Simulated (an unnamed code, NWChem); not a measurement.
# What PBE cost for BGeH3ClF

BGeH3ClF (SMILES F[B](Cl)[GeH3]) has 7 atoms, and is taken here as neutral and with spin multiplicity 1.

Neighbour distances at the start: B–Ge 2.08 Å, B–Cl 1.77 Å, B–F 1.33 Å, Ge–H 1.55 Å. Geometry optimisations, computed with the unnamed code. Settings: def2-SVP (93 functions). Each one ran with 1 thread of an Arm Neoverse V1.
- PBE-D4: 11 s; energy −2662.64122 hartree, dipole 0.30 D
- r²SCAN-D4: 45 s; energy −2663.19053 hartree, dipole 0.46 D

No ratio is drawn from the two times, because of possibly different numbers of steps.

Another geometry was used too. Neighbour distances: B–Ge 2.07 Å, B–Cl 1.75 Å, B–F 1.31 Å, Ge–H 1.54 Å. Single point with forces, run with NWChem 7.3.0. Settings: 6-31G* (84 functions), B3LYP. Result: energy −2663.53466 hartree, HOMO–LUMO gap 6.75 eV, dipole 0.64 D.

The B3LYP/6-31G* run was launched with `nwchem calc.nw > calc.out`.

Each time is the wall time of a single run on a host shared with other jobs, which makes it rough. The times of the unnamed code are those of a development build of December 2026. Unless noted, its times include a search for a lower state from other starts. Results belong to these settings; their convergence is not shown here.
